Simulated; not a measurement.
# What PBE and MP2 cost for Ge5H4

Ge5H4 has 9 atoms, and is taken here with a charge of +1 and with spin multiplicity 2. A run at the MP2/def2-TZVP level (264 basis functions) finished in 32 s, on 4 threads of an Arm Neoverse V1, building on an earlier run.

Neighbour distances: Ge–Ge 2.33 to 2.45 Å, Ge–H 1.53 to 1.54 Å. Single points, computed with an electronic-structure code. Settings: def2-TZVP (264 functions); unrestricted; no search from other starts; started from an earlier run. Each one ran with 4 threads of an Arm Neoverse V1.

| Method | Energy (hartree) | Correlation energy (hartree) | Wall time | Notes |
| --- | --- | --- | --- | --- |
| PBE-D4 | −10385.61838 | – | 11 s | also forces |
| r²SCAN-D4 | −10387.12500 | – | 26 s |  |
| PBE0-D4 | −10385.87029 | – | 25 s |  |
| PBE-QIDH | −10384.19321 | – | 52 s | 45 frozen orbitals |
| MP2 | −10380.06446 | −1.15628 | 32 s | 45 frozen orbitals |

No ratio to PBE-D4 is drawn for the higher levels, since the runs differ in settings. ⟨S²⟩ of the unrestricted determinant reaches 1.45, against 0.75 for a pure spin state.

The MP2 run was launched with `dft run in.yaml --threads 4 --pin off --events-out ev --progress --plain --max-ram 4787MiB`.

Each time is the wall time of a single run on a shared host, where other jobs can slow it. The times of the program are those of a development build of December 2026. The results hold for the settings shown, and need not be converged.
